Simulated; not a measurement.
# CH8AlSbSi: results and run times by method

CH8AlSbSi has 12 atoms, and is taken here as neutral and with spin multiplicity 1. A run at the CCSD(T)/def2-TZVPP level (277 basis functions) took 4.8 min, on 4 threads of an Arm Neoverse V1.

Neighbour distances include: Si–Sb 2.62 Å, Al–Sb 3.16 Å, Al–Si 2.41 Å, Al–C 1.96 Å. Single points, run with an electronic-structure code. Settings: core potential. Hardware for each run: 4 threads of an Arm Neoverse V1.

| Method | Basis | Energy (hartree) | Correlation energy (hartree) | HOMO–LUMO gap (eV) | Dipole (D) | Wall time | Notes |
| --- | --- | --- | --- | --- | --- | --- | --- |
| LDA | def2-TZVPP (277 functions) | −812.11263 | – | 3.61 | – | 1.6 s |  |
| revPBE-D4 | def2-TZVPP (277 functions) | −815.07123 | – | 3.70 | – | 2.7 s |  |
| B97M-V | def2-TZVPP (277 functions) | −814.99506 | – | 3.99 | – | 13 s |  |
| r²SCAN-D4 | def2-TZVPP (277 functions) | −815.13693 | – | 4.05 | 0.94 | 6.5 s | also forces |
| CAM-B3LYP-D4 | def2-TZVPP (277 functions) | −815.09584 | – | 7.41 | – | 5.5 s |  |
| HSE06-D4 | def2-TZVPP (277 functions) | −814.82860 | – | 4.57 | – | 4.6 s |  |
| PBE0-D4 | def2-TZVPP (277 functions) | −814.84685 | – | 5.32 | – | 4.4 s |  |
| PBE-QIDH | def2-TZVPP (277 functions) | −814.45546 | – | – | – | 8.5 s | 15 frozen orbitals |
| MP2 | def2-QZVPP (519 functions) | −813.69366 | −1.02003 | – | – | 32 s | 15 frozen orbitals |
| RPA@PBE | def2-TZVPP (277 functions) | −813.85188 | −1.25767 | – | – | 7.0 s | 15 frozen orbitals |
| CCSD(T) | def2-TZVPP (277 functions) | −813.48355 | −0.82941 | – | – | 4.8 min | 15 frozen orbitals |

On like hardware and at like settings, PBE-QIDH/def2-TZVPP took about 5.2 times as long as LDA/def2-TZVPP, RPA@PBE/def2-TZVPP about 4.2 times and CCSD(T)/def2-TZVPP about 170 times. No ratio to LDA/def2-TZVPP is drawn for r²SCAN-D4/def2-TZVPP or MP2/def2-QZVPP, since the runs differ in settings.

The CCSD(T)/def2-TZVPP run was launched with `dft run in.yaml --threads 4 --pin off --events-out ev --progress --plain --max-ram 10444MiB`.

Times are wall-clock times, each measured once on a host shared with other jobs, which makes it rough. The program was a development build of December 2026, and later builds may differ in speed. Unless noted, its times include a search for a lower state from other starts. Results belong to these settings; their convergence is not shown here.
